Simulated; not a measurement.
# Ga21C3As20H9: results and run times by method

The system is a slab of composition Ga21C3As20H9. A run at the HSE06-D3(BJ) level (53 atoms, 3×2×1 k mesh) finished in 92 s, on one NVIDIA H100 GPU and 4 threads of an AMD EPYC 7R13 (Zen 3). Every run below took under five minutes.

Cell: 53 atoms, edges of 7.995, 11.306 and 23.495 Å, angles of 90°. Single points, computed with an electronic-structure code. Settings: a 3×2×1 k mesh; no spin polarisation. Each run used one NVIDIA H100 GPU and 4 threads of an AMD EPYC 7R13 (Zen 3).
- PBE (plane waves to 420 eV with PAW; also forces): 7.0 s; gap 0.28 eV, largest force 1.456 eV/Å
- PBEsol (plane waves to 420 eV with PAW; also forces): 12 s; gap 0.24 eV, largest force 1.468 eV/Å
- r²SCAN (plane waves to 500 eV with PAW; also forces): 13 s; gap 0.51 eV, largest force 1.585 eV/Å
- HSE06-D3(BJ) (plane waves to 420 eV with PAW): 92 s; gap 0.89 eV

No ratio to PBE is drawn for r²SCAN or HSE06-D3(BJ), since the runs differ in settings. The gap is 0.61 eV wider with HSE06-D3(BJ) than with PBE. The forces show that the atoms are well away from equilibrium.

Times are wall-clock times, each measured once on a shared host, where other jobs can slow it. Other jobs may have used the GPU too. The program was a development build of December 2026, and later builds may differ in speed. Gaps lie between the cell's highest filled and lowest empty level on the k mesh. The results hold for the settings shown, and need not be converged.
